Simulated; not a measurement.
# What PBE and CCSD(T) cost for C4H5

C4H5 has 9 atoms, and is taken here with a charge of +1 and with spin multiplicity 1. A run at the CCSD(T)/def2-TZVPP level (194 basis functions) took 41 s, on 2 threads of an Arm Neoverse V2. Every run below took under a minute.

Neighbour distances: C–C 1.22 to 1.44 Å, C–H 1.07 to 1.10 Å. Single points, computed with an electronic-structure code. Settings: def2-TZVPP (194 functions). Each one ran with 2 threads of an Arm Neoverse V2.

| Method | Energy (hartree) | Correlation energy (hartree) | HOMO–LUMO gap (eV) | Wall time | Notes |
| --- | --- | --- | --- | --- | --- |
| PBE-D4 | −154.88398 | – | – | 1.5 s |  |
| r²SCAN-D4 | −154.99295 | – | – | 3.2 s |  |
| B3LYP-D4 | −155.10571 | – | – | 1.9 s |  |
| PBE0-D4 | −154.89458 | – | 4.68 | 1.8 s |  |
| ωB97M-V | −155.01192 | – | – | 6.5 s |  |
| CCSD(T) | −154.73567 | −0.66400 | – | 41 s | 4 frozen orbitals |

On like hardware and at like settings, r²SCAN-D4 took about 2.1 times as long as PBE-D4, ωB97M-V about 4.3 times and CCSD(T) about 27 times.

The CCSD(T) run was launched with `dft run in.yaml --threads 2 --pin off --events-out ev --progress --plain --max-ram 4352MiB`.

Each time is the wall time of a single run on a shared host, where other jobs can slow it. The program was a development build of December 2026, and later builds may differ in speed. Unless noted, its times include a search for a lower state from other starts. The results hold for the settings shown, and need not be converged.
